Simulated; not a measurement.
# CHGeO2: results and run times by method

CHGeO2 (SMILES [O]1[CH]2[O][Ge+]12) has 5 atoms, and is taken here with a charge of +1 and with spin multiplicity 3, which need not be its ground state. A run at the PBE0/def2-TZVPD level (180 basis functions) needed 18 s, on 1 thread of an Arm Neoverse V2. Every run below took under a minute.

Neighbour distances: Ge–O 2.01 Å, Ge–C 2.36 Å, C–O 1.29 Å, C–H 1.11 Å. Single point, run with an electronic-structure code. Settings: def2-TZVPD (180 functions); unrestricted. PBE0 took 18 s on 1 thread of an Arm Neoverse V2. Result: energy −2265.38429 hartree.

Another geometry was used too. Neighbour distances: Ge–O 2.01 Å, Ge–C 2.37 Å, C–O 1.27 Å, C–H 1.10 Å. Single point, computed with an electronic-structure code. Settings: def2-SVP (79 functions); unrestricted; no search from other starts. r²SCAN-D4 took 3.6 s on 1 thread of an Arm Neoverse V2. Result: energy −2265.26374 hartree.

The PBE0/def2-TZVPD run was launched with `dft run input.yaml --threads 1 --pin off --max-ram 2610MiB --events-out events.jsonl --progress --plain --runs-dir runs`.

Each time is the wall time of a single run on a host shared with other jobs, which makes it rough. The times of the program are those of a development build of December 2026. Unless noted, its times include a search for a lower state from other starts. The results hold for the settings shown, and need not be converged.
